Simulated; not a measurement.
# Timings for Zn17Sn16P31: PBEsol and HSE06

The system is a supercell of composition Zn17Sn16P31. A run at the HSE06 level (64 atoms, 1×1×1 shifted k mesh) needed 52 s, on one NVIDIA GB200 GPU and 8 threads of an Arm Neoverse V2. Every run below took under a minute.

Cell: 64 atoms, edges of 11.244, 11.244 and 11.281 Å, angles of 90°, 22.28 Å³ per atom. Single point with forces, populations and analysis of states, run with an electronic-structure code. Settings: plane waves to 420 eV with PAW; a 1×1×1 shifted k mesh; spin-polarised; symmetry off. HSE06 took 52 s on one NVIDIA GB200 GPU and 8 threads of an Arm Neoverse V2. Result: largest force 0.396 eV/Å.

At one k point in this cell, the results of HSE06 may be off.

Starting cell: 64 atoms, edges of 11.244, 11.244 and 11.281 Å, angles of 90°, 22.28 Å³ per atom. Its atoms' positions may differ from those above. Relaxation of the atoms, run with an electronic-structure code. Further output: populations. Settings: plane waves to 420 eV with PAW; a 1×1×1 shifted k mesh; spin-polarised; symmetry off. PBEsol took 6.0 s on one NVIDIA GB200 GPU and 8 threads of an Arm Neoverse V2. Result: gap 0.20 eV, net moment 1.00 μB.

The HSE06 run was launched with `dft run in.yaml --threads 8 --pin off --max-ram 118750MiB --runs-dir r --events-out ev --progress --plain --backend cuda --devices 0, --max-vram 170GiB`.

Each time is the wall time of a single run on a host shared with other jobs, which makes it rough. Other jobs may have used the GPU too. The program was a development build of December 2026, and later builds may differ in speed. With spin, its times can include a search for a lower state. Gaps lie between the cell's highest filled and lowest empty level on the k mesh. The results hold for the settings shown, and need not be converged.
